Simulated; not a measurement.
# CH5NOS2W at 3 levels of theory: results, times and hardware

CH5NOS2W has 11 atoms, and is taken here as neutral and with spin multiplicity 1. A run at the CCSD(T)/def2-SVP level (135 basis functions) needed 86 s, on 2 threads of an AMD EPYC 7R43 (Zen 3).

Neighbour distances include: W–S 2.15 to 2.34 Å, W–O 1.70 Å, W–N 1.93 Å, C–S 1.83 Å. Single points, run with an electronic-structure code. Settings: core potential. Hardware for each run: 2 threads of an AMD EPYC 7R43 (Zen 3).

| Method | Basis | Energy (hartree) | Correlation energy (hartree) | HOMO–LUMO gap (eV) | Dipole (D) | Wall time | Notes |
| --- | --- | --- | --- | --- | --- | --- | --- |
| PBE0 | def2-SVPD (192 functions) | −1033.89654 | – | 4.51 | 2.78 | 14 s | also forces |
| MP2 | def2-TZVPP (303 functions) | −1033.28351 | −1.50923 | – | – | 30 s | 13 frozen orbitals |
| CCSD(T) | def2-SVP (135 functions) | −1032.45977 | −1.20606 | – | – | 86 s | 13 frozen orbitals |

No ratio to PBE0/def2-SVPD is drawn for MP2/def2-TZVPP or CCSD(T)/def2-SVP, since the runs differ in settings.

The CCSD(T)/def2-SVP run was launched with `dft run input.yaml --threads 2 --pin off --max-ram 6090MiB --events-out events.jsonl --progress --plain --runs-dir runs`.

Times are wall-clock times, each measured once on a shared host, where other jobs can slow it. The program was a development build of December 2026, and later builds may differ in speed. Unless noted, its times include a search for a lower state from other starts. The results hold for the settings shown, and need not be converged.
